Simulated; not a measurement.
# The cost of calculations on C3H4BFN2

C3H4BFN2 (SMILES Bn1ccc(F)n1) has 11 atoms, and is taken here as neutral and with spin multiplicity 1. A run at the CCSD(T)/def2-SVP level (118 basis functions) finished in 18 s, on 2 threads of an Intel Xeon Platinum 8259CL (Cascade Lake). Every run below took under a minute.

Neighbour distances include: C–F 1.31 Å, N–N 1.36 Å, C–N 1.30 to 1.38 Å, C–C 1.36 to 1.43 Å. Single points, run with an electronic-structure code. Each one ran with 2 threads of an Intel Xeon Platinum 8259CL (Cascade Lake).
- MP2 (def2-TZVPP, 273 functions; 7 frozen orbitals): 9.6 s; energy −350.28477 hartree, correlation energy −1.20820 hartree
- CCSD(T) (def2-SVP, 118 functions; 7 frozen orbitals): 18 s; energy −349.71211 hartree, correlation energy −1.04273 hartree

No ratio is drawn from the two times, since the runs differ in settings.

Another geometry was used too. Neighbour distances include: C–F 1.32 Å, N–N 1.36 Å, C–N 1.30 to 1.38 Å, C–C 1.36 to 1.42 Å. Single point, computed with an electronic-structure code. Settings: def2-SVP (118 functions); no search from other starts. r²SCAN-D4 took 2.3 s on 2 threads of an Intel Xeon Platinum 8259CL (Cascade Lake). Result: energy −350.45695 hartree, HOMO–LUMO gap 4.54 eV.

The CCSD(T)/def2-SVP run was launched with `dft run input.yaml --threads 2 --pin off --max-ram 5220MiB --events-out events.jsonl --progress --plain --runs-dir runs`.

Each time is the wall time of a single run on a host shared with other jobs, which makes it rough. The program was a development build of December 2026, and later builds may differ in speed. Unless noted, its times include a search for a lower state from other starts. The results hold for the settings shown, and need not be converged.
